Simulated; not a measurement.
# AlSbH5Te: results and run times by method

AlSbH5Te has 8 atoms, and is taken here as neutral and with spin multiplicity 2. A run at the r²SCAN-D4/def2-SVP level (95 basis functions) needed 4.2 s, on 2 threads of an Arm Neoverse V1. Every run below took under ten seconds.

Neighbour distances include: Al–Te 2.52 Å, Al–Sb 2.90 Å, Te–H 1.65 Å, Sb–H 1.73 to 1.93 Å. Single points, computed with an electronic-structure code. Settings: unrestricted. Each run used 2 threads of an Arm Neoverse V1.
- r²SCAN-D4 (def2-SVP, 95 functions; no search from other starts; core potential): 4.2 s; energy −753.75316 hartree
- HF (STO-3G, 68 functions): 1.6 s; energy −13040.36856 hartree

No ratio is drawn from the two times, since the runs differ in settings.

The r²SCAN-D4/def2-SVP run was launched with `dft run input.yaml --threads 2 --pin off --max-ram 4350MiB --events-out events.jsonl --progress --plain --runs-dir runs`.

Times are wall-clock times, each measured once on a shared host, where other jobs can slow it. The times of the program are those of a development build of December 2026. Unless noted, its times include a search for a lower state from other starts. The results hold for the settings shown, and need not be converged.
